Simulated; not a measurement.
# Pt3Ge2: results and run times by method

The system is a periodic cell of composition Pt3Ge2. A relaxation of cell and atoms at the r²SCAN level (10 atoms, 10×6×6 k mesh) finished in 11 min, on 2 threads of a virtual AMD Turin (Zen 5).

Starting cell: 10 atoms, edges of 3.494, 7.585 and 6.364 Å, angles of 90°, 105.8° and 90°, 16.23 Å³ per atom. Relaxations of cell and atoms, computed with an electronic-structure code. Settings: a 10×6×6 k mesh; no spin polarisation.
- PBE (plane waves to 420 eV with PAW): 11 min on 2 threads of an Intel Xeon at 2.5 GHz (Skylake/Cascade Lake); relaxed volume 16.65 Å³/atom, no gap
- PBEsol (plane waves to 420 eV with PAW): 11 min on 2 threads of an Intel Xeon at 2.5 GHz (Skylake/Cascade Lake); relaxed volume 15.99 Å³/atom, no gap
- r²SCAN (plane waves to 500 eV with PAW; also fields on a grid): 11 min on 2 threads of a virtual AMD Turin (Zen 5); relaxed volume 16.19 Å³/atom, no gap

No ratio to PBE is drawn for r²SCAN, since the runs differ in hardware and settings.

The r²SCAN run was launched with `dft run input.yaml --threads 2 --pin off --max-ram 5120MiB --backend cpu --events-out ev --progress --plain --runs-dir out`.

Each time is the wall time of a single run on a host shared with other jobs, which makes it rough. The program was a development build of December 2026, and later builds may differ in speed. Results belong to these settings; their convergence is not shown here.
